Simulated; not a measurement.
# C3H9GaOSi at 3 levels of theory: results, times and hardware

C3H9GaOSi has 15 atoms, and is taken here as neutral and with spin multiplicity 1. A run at the CCSD(T)/def2-SVP level (151 basis functions) finished in 59 s, on 2 threads of an Arm Neoverse V2.

Neighbour distances include: Ga–O 2.15 Å, Ga–C 1.96 to 2.43 Å, Si–C 1.89 Å, C–O 1.25 Å. Single points, computed with an electronic-structure code. Hardware for each run: 2 threads of an Arm Neoverse V2.

| Method | Basis | Energy (hartree) | Correlation energy (hartree) | Wall time | Notes |
| --- | --- | --- | --- | --- | --- |
| MP2 | def2-TZVPP (340 functions) | −2407.06931 | −1.10469 | 16 s | 18 frozen orbitals |
| CCSD(T) | def2-SVP (151 functions) | −2406.39466 | −1.00379 | 59 s | 18 frozen orbitals |

No cost ratio is given, since the runs differ in settings.

Another geometry was used too. Neighbour distances include: Ga–O 2.01 Å, Ga–C 2.03 to 2.33 Å, Si–C 1.91 Å, C–O 1.28 Å. Single point, computed with an electronic-structure code. Settings: def2-SVP (151 functions); no search from other starts. r²SCAN-D4 took 3.6 s on 2 threads of an Arm Neoverse V2. Result: energy −2408.66651 hartree, HOMO–LUMO gap 4.55 eV.

The CCSD(T)/def2-SVP run was launched with `dft run input.yaml --threads 2 --pin off --max-ram 5220MiB --events-out events.jsonl --progress --plain --runs-dir runs`.

Each time is the wall time of a single run on a shared host, where other jobs can slow it. The program was a development build of December 2026, and later builds may differ in speed. Unless noted, its times include a search for a lower state from other starts. Results belong to these settings; their convergence is not shown here.
